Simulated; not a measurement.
# Timings for CAlCl2NO: PBE and PBE0

CAlCl2NO has 6 atoms, and is taken here with a charge of +1 and with spin multiplicity 2. A run at the PBE0-D4/def2-TZVP level (204 basis functions) took 23 s, on 4 threads of an Intel Xeon at 2.5 GHz. Every run below took under a minute.

Neighbour distances: Al–Cl 2.09 Å, Al–N 1.76 Å, C–O 1.18 Å, C–N 1.21 Å. Single points, computed with an electronic-structure code. Settings: def2-TZVP (204 functions); unrestricted; no search from other starts. Each one ran with 4 threads of an Intel Xeon at 2.5 GHz.

| Method | Energy (hartree) | Wall time | Notes |
| --- | --- | --- | --- |
| PBE-D4 | −1330.15591 | 5.5 s | started from an earlier run |
| PBE0-D4 | −1330.22270 | 23 s |  |

No cost ratio is given, since the runs differ in settings.

The PBE0-D4 run was launched with `dft run in.yaml --threads 4 --pin off --events-out ev --progress --plain --max-ram 4787MiB`.

Times are wall-clock times, each measured once on a shared host, where other jobs can slow it. The program was a development build of December 2026, and later builds may differ in speed. Results belong to these settings; their convergence is not shown here.
